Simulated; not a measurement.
# Timings for Ga48N47: PBE, HSE06 and more

The system is a supercell of composition Ga48N47 with a charge of +2 per cell. A run at the HSE06 level (95 atoms, 1×1×1 k mesh) took 1.7 min, on one NVIDIA H100 GPU and 4 threads of an AMD EPYC 7R13 (Zen 3).

Cell: 95 atoms, edges of 9.548, 11.025 and 10.371 Å, angles of 90°, 11.49 Å³ per atom. Single points with forces, populations and analysis of states, computed with an electronic-structure code. Settings: spin-polarised. Each run used one NVIDIA H100 GPU and 4 threads of an AMD EPYC 7R13 (Zen 3).
- LDA (plane waves to 420 eV with PAW; 1×1×1 shifted mesh; symmetry off): 5.7 s; gap 0.34 eV, largest force 0.169 eV/Å, net moment 1.00 μB
- PBE (plane waves to 420 eV with PAW; 1×1×1 shifted mesh; symmetry off): 6.1 s; gap 0.57 eV, largest force 0.182 eV/Å, net moment 1.00 μB
- r²SCAN (plane waves to 500 eV with PAW; 1×1×1 shifted mesh; symmetry off): 11 s; gap 0.88 eV, largest force 0.104 eV/Å, net moment 1.00 μB
- HSE06 (plane waves to 420 eV with PAW; 1×1×1 mesh): 1.7 min; gap 1.34 eV, largest force 0.367 eV/Å, net moment 1.00 μB
- PBE0 (plane waves to 420 eV with PAW; 1×1×1 shifted mesh; symmetry off): 2.0 min; gap 2.02 eV, largest force 0.280 eV/Å, net moment 1.00 μB

No ratio to PBE is drawn for r²SCAN, HSE06 or PBE0, because of different settings or searches for a lower state. The gap is 1.45 eV wider with PBE0 than with PBE.

Starting cell: 95 atoms, edges of 9.548, 11.025 and 10.371 Å, angles of 90°, 11.49 Å³ per atom. Its atoms' positions may differ from those above. Relaxation of the atoms, run with an electronic-structure code. Further output: populations and analysis of states. Settings: plane waves to 420 eV with PAW; a 1×1×1 shifted k mesh; spin-polarised; symmetry off. HSE06 took 2.5 min on one NVIDIA GB300 GPU and 8 threads of an Arm Neoverse V2. Result: gap 1.36 eV, net moment 1.00 μB.

The HSE06 (single point) run was launched with `dft run in.yaml --threads 4 --pin off --max-ram 42750MiB --runs-dir r --events-out ev --progress --plain --backend cuda --devices 0, --max-vram 37GiB`.

Each time is the wall time of a single run on a host shared with other jobs, which makes it rough. Other jobs may have used the GPU too. The times of the program are those of a development build of December 2026. With spin, its times can include a search for a lower state. Gaps lie between the cell's highest filled and lowest empty level on the k mesh. The results hold for the settings shown, and need not be converged.
